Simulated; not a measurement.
# Timings for Li3SBr: PBEsol and r²SCAN

The system is a crystal of composition Li3SBr. A relaxation of cell and atoms at the r²SCAN+rVV10 level (5 atoms, 6×6×6 k mesh) needed 12 s, on 2 threads of an AMD EPYC 7R13 (Zen 3). Every run below took under five minutes.

Starting cell: 5 atoms, space group Pm-3m, edges of 4.590 Å, angles of 90°, 19.34 Å³ per atom. Relaxation of cell and atoms, computed with an electronic-structure code. Settings: plane waves to 500 eV with PAW; a 6×6×6 k mesh; no spin polarisation. r²SCAN+rVV10 took 12 s on 2 threads of an AMD EPYC 7R13 (Zen 3). Result: relaxed volume 19.58 Å³/atom, gap 4.33 eV.

Starting cell: 20 atoms, space group P1, edges of 6.673, 6.504 and 9.281 Å, angles of 90°, 90.6° and 89.3°, 20.14 Å³ per atom. Relaxation of cell and atoms, computed with an electronic-structure code. Settings: plane waves to 420 eV with PAW; a 4×4×2 k mesh; no spin polarisation. PBEsol took 2.6 min on one NVIDIA H100 GPU and 2 threads of an AMD EPYC 7R13 (Zen 3). Result: relaxed volume 18.47 Å³/atom, gap 3.75 eV.

The r²SCAN+rVV10 run was launched with `dft run input.yaml --threads 2 --pin off --max-ram 20275MiB --backend cpu --events-out ev --progress --plain --runs-dir out`.

Each time is the wall time of a single run on a shared host, where other jobs can slow it. Other jobs may have used the GPU too. The times of the program are those of a development build of December 2026. Gaps are read on the k mesh, which can miss the band edges. The results hold for the settings shown, and need not be converged.
